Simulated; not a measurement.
# Cs2TlSbF6: results and run times by method

The system is a crystal of composition Cs2TlSbF6. A run at the r²SCAN level (10 atoms, 6×6×6 k mesh) finished in 89 s, on 2 threads of an Intel Xeon at 2.5 GHz (Skylake/Cascade Lake). Every run below took under five minutes.

Cell: 10 atoms, space group Fm-3m, edges of 6.956 Å, angles of 60°, 23.80 Å³ per atom. Single points with forces, stress, Bader charges and fields on a grid, run with an electronic-structure code. Settings: a 6×6×6 k mesh; no spin polarisation. Each run used 2 threads of an Intel Xeon at 2.5 GHz (Skylake/Cascade Lake).

| Method | Basis | Gap (eV) | Pressure (GPa) | Largest force (eV/Å) | Wall time |
| --- | --- | --- | --- | --- | --- |
| LDA | PAW, 420 eV | 2.39 | −4.0 | 0.157 | 72 s |
| r²SCAN | PAW, 500 eV | 2.82 | −1.6 | 0.082 | 89 s |

No ratio is drawn from the two times, since the runs differ in settings.

The r²SCAN run was launched with `dft run input.yaml --threads 2 --pin off --max-ram 4096MiB --backend cpu --events-out ev --progress --plain --runs-dir out`.

Each time is the wall time of a single run on a shared host, where other jobs can slow it. The times of the program are those of a development build of December 2026. Gaps are read on the k mesh, which can miss the band edges. The results hold for the settings shown, and need not be converged.
